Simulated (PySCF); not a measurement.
# The cost of calculations on CH4AgO3S

CH4AgO3S has 10 atoms, and is taken here with a charge of +1 and with spin multiplicity 1. A run at the PBE0-D3(BJ)/def2-TZVP level (225 basis functions) finished in 7.3 s in PySCF, on 1 thread of an AMD EPYC 9R45 (Zen 5).

Neighbour distances include: Ag–S 2.93 Å, Ag–O 2.35 to 2.59 Å, S–O 1.47 to 1.59 Å, C–S 1.75 Å. Single points, computed with PySCF 2.14.0 (with in-house routines). Settings: def2-TZVP (225 functions); density fitting; core potential. Hardware for each run: 1 thread of an AMD EPYC 9R45 (Zen 5).

| Method | Energy (hartree) | HOMO–LUMO gap (eV) | Wall time |
| --- | --- | --- | --- |
| B97-2 | −811.36119 | 5.78 | 7.1 s |
| CAM-B3LYP-D3(BJ) | −811.13931 | 8.42 | 9.1 s |
| PBE0-D3(BJ) | −810.83265 | 6.06 | 7.3 s |

Times are wall-clock times, each measured once on a shared host, where other jobs can slow it. Results belong to these settings; their convergence is not shown here.
